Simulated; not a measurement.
Timings for AlN2H5Cl: r²SCAN, CCSD(T) and more

AlN2H5Cl (SMILES [NH2][Al]([NH3+])[Cl]) has 9 atoms, and is taken here with a charge of +1 and with spin multiplicity 1. A run at the CCSD(T)/def2-SVP level (89 basis functions) needed 6.9 s, on 1 thread of an Intel Xeon Platinum 8488C (Sapphire Rapids).

Neighbour distances: Al–Cl 2.06 Å, Al–N 1.73 to 1.98 Å, N–H 1.02 to 1.03 Å. Single points, run with an electronic-structure code. Each run used 1 thread of an Intel Xeon Platinum 8488C (Sapphire Rapids).

Method   Basis                       Energy (hartree)  Correlation energy (hartree)  HOMO–LUMO gap (eV)  Wall time  Notes
PBE0     def2-TZVPD (208 functions)  −814.72152        –                             6.72                9.9 s      also forces
MP2      def2-TZVPP (216 functions)  −813.92175        −0.68936                      –                   5.7 s      12 frozen orbitals
CCSD(T)  def2-SVP (89 functions)     −813.44377        −0.59020                      –                   6.9 s      12 frozen orbitals

No ratio to PBE0/def2-TZVPD is drawn for MP2/def2-TZVPP or CCSD(T)/def2-SVP, since the runs differ in settings.

Another geometry was used too. Neighbour distances: Al–Cl 1.99 Å, Al–N 1.75 to 2.03 Å, N–H 1.01 to 1.03 Å. Single point, computed with an electronic-structure code. Settings: def2-SVP (89 functions); no search from other starts. r²SCAN-D4 took 1.6 s on 1 thread of an Intel Xeon Platinum 8488C (Sapphire Rapids). Result: energy −814.62029 hartree, HOMO–LUMO gap 5.45 eV.

The CCSD(T)/def2-SVP run was launched with:
    dft run input.yaml --threads 1 --pin off --max-ram 2610MiB --events-out events.jsonl --progress --plain --runs-dir runs

Each time is the wall time of a single run on a host shared with other jobs, which makes it rough. The times of the program are those of a development build of December 2026. Unless noted, its times include a search for a lower state from other starts. Results belong to these settings; their convergence is not shown here.
